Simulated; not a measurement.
# In7Sb8H24 at 2 levels of theory: results, times and hardware

In7Sb8H24 has 39 atoms, and is taken here with a charge of +1 and with spin multiplicity 3, which need not be its ground state. A run at the PBE0-D4/def2-SVP level (510 basis functions) needed 20 s, on one NVIDIA H100 GPU and 2 threads of an AMD EPYC 7R13 (Zen 3).

Neighbour distances: In–Sb 2.81 to 2.96 Å, Sb–H 1.72 Å, In–H 1.73 Å. Single points, run with an electronic-structure code. Settings: def2-SVP (510 functions); unrestricted; no search from other starts; density fitting; core potential. Hardware for each run: one NVIDIA H100 GPU and 2 threads of an AMD EPYC 7R13 (Zen 3).
- PBE-D4 (started from an earlier run): 9.0 s; energy −3267.13482 hartree
- PBE0-D4: 20 s; energy −3267.24631 hartree

No cost ratio is given, since the runs differ in settings.

The PBE0-D4 run was launched with `dft run in.yaml --threads 2 --pin off --events-out ev --progress --plain --max-ram 32768MiB --backend cuda --devices 0, --max-vram 18GiB`.

Each time is the wall time of a single run on a shared host, where other jobs can slow it. Other jobs may have used the GPU too. The times of the program are those of a development build of December 2026. Results belong to these settings; their convergence is not shown here.
